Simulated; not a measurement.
# How long does CCSD(T) take for HfSi6?

HfSi6 has 7 atoms, and is taken here with a charge of +1 and with spin multiplicity 4, which need not be its ground state. A run at the CCSD(T)/def2-SVP level (140 basis functions) needed 74 s, on 4 threads of an Arm Neoverse V2, building on an earlier run. Every run below took under five minutes.

Neighbour distances: Hf–Si 2.69 to 2.71 Å, Si–Si 2.35 to 2.63 Å. Single points, computed with an electronic-structure code. Settings: unrestricted; no search from other starts; core potential; started from an earlier run. Each run used 4 threads of an Arm Neoverse V2.

| Method | Basis | Energy (hartree) | Correlation energy (hartree) | Wall time | Notes |
| --- | --- | --- | --- | --- | --- |
| BLYP-D4 | def2-TZVP (262 functions) | −1784.70959 | – | 13 s |  |
| PBE-D4 | def2-TZVP (262 functions) | −1783.91040 | – | 11 s |  |
| r²SCAN-D4 | def2-TZVP (262 functions) | −1784.59284 | – | 41 s |  |
| PBE0-D4 | def2-TZVP (262 functions) | −1784.00188 | – | 37 s |  |
| B2PLYP | def2-TZVP (262 functions) | −1783.86160 | – | 41 s | 30 frozen orbitals |
| MP2 | def2-TZVP (262 functions) | −1781.68310 | −0.95703 | 26 s | 30 frozen orbitals |
| CCSD(T) | def2-SVP (140 functions) | −1780.93930 | −0.84010 | 74 s | 30 frozen orbitals |

No ratio to PBE-D4/def2-TZVP is drawn for the higher levels, because of different settings or a start from an earlier run. ⟨S²⟩ of the unrestricted determinant reaches 4.00, against 3.75 for a pure spin state. The T1 diagnostic reaches 0.055, so coupled cluster is less dependable here than usual.

The CCSD(T)/def2-SVP run was launched with `dft run in.yaml --threads 4 --pin off --events-out ev --progress --plain --max-ram 4787MiB`.

Times are wall-clock times, each measured once on a host shared with other jobs, which makes it rough. The program was a development build of December 2026, and later builds may differ in speed. Results belong to these settings; their convergence is not shown here.
